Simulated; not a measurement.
# What PBE and PBE0 cost for C11H23HfN3

C11H23HfN3 has 38 atoms, and is taken here as neutral and with spin multiplicity 3, which need not be its ground state. A run at the PBE0-D4/def2-TZVP level (612 basis functions) needed 9.0 s, on one NVIDIA H100 GPU and 2 threads of an AMD EPYC 7R13 (Zen 3). Every run below took under a minute.

Neighbour distances include: Hf–N 2.07 to 2.08 Å, Hf–C 2.56 to 3.08 Å, C–N 1.45 to 1.46 Å, C–C 1.42 to 1.43 Å. Single points, run with an electronic-structure code. Settings: def2-TZVP (612 functions); unrestricted; no search from other starts; density fitting; core potential. Each one ran with one NVIDIA H100 GPU and 2 threads of an AMD EPYC 7R13 (Zen 3).

| Method | Energy (hartree) | Wall time | Notes |
| --- | --- | --- | --- |
| PBE-D4 | −644.74178 | 8.0 s | started from an earlier run |
| r²SCAN-D4 | −645.15182 | 11 s | started from an earlier run |
| PBE0-D4 | −644.75753 | 9.0 s |  |

No ratio to PBE-D4 is drawn for r²SCAN-D4 or PBE0-D4, because of different settings or a start from an earlier run.

The PBE0-D4 run was launched with `dft run in.yaml --threads 2 --pin off --events-out ev --progress --plain --max-ram 22528MiB --backend cuda --devices 0, --max-vram 18GiB`.

Times are wall-clock times, each measured once on a shared host, where other jobs can slow it. Other jobs may have used the GPU too. The times of the program are those of a development build of December 2026. Results belong to these settings; their convergence is not shown here.
